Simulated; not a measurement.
# The cost of calculations on Pb3GeTe4

The system is a crystal of composition Pb3GeTe4. A relaxation of cell and atoms at the r²SCAN+rVV10 level (8 atoms, 6×6×6 k mesh) needed 3.1 min, on 4 threads of an Arm Neoverse V1.

Starting cell: 8 atoms, space group R-3m, edges of 16.268 Å, angles of 16°, 35.61 Å³ per atom. Relaxation of cell and atoms, run with an electronic-structure code. Settings: plane waves to 500 eV with PAW; a 6×6×6 k mesh; no spin polarisation. r²SCAN+rVV10 took 3.1 min on 4 threads of an Arm Neoverse V1. Result: relaxed volume 36.51 Å³/atom, gap 0.08 eV.

Starting cell: 8 atoms, space group P1, edges of 16.328, 16.339 and 16.255 Å, angles of 16.2°, 16° and 15.9°, 35.96 Å³ per atom. Relaxation of cell and atoms, computed with an electronic-structure code. Settings: plane waves to 420 eV with PAW; a 4×4×4 k mesh; no spin polarisation. PBEsol took 7.2 min on 4 threads of an Arm Neoverse V1. Result: relaxed volume 31.63 Å³/atom, gap 0.57 eV.

The r²SCAN+rVV10 run was launched with `dft run input.yaml --threads 4 --pin off --max-ram 4608MiB --backend cpu --events-out ev --progress --plain --runs-dir out`.

Times are wall-clock times, each measured once on a shared host, where other jobs can slow it. The times of the program are those of a development build of December 2026. Gaps are read on the k mesh, which can miss the band edges. The results hold for the settings shown, and need not be converged.
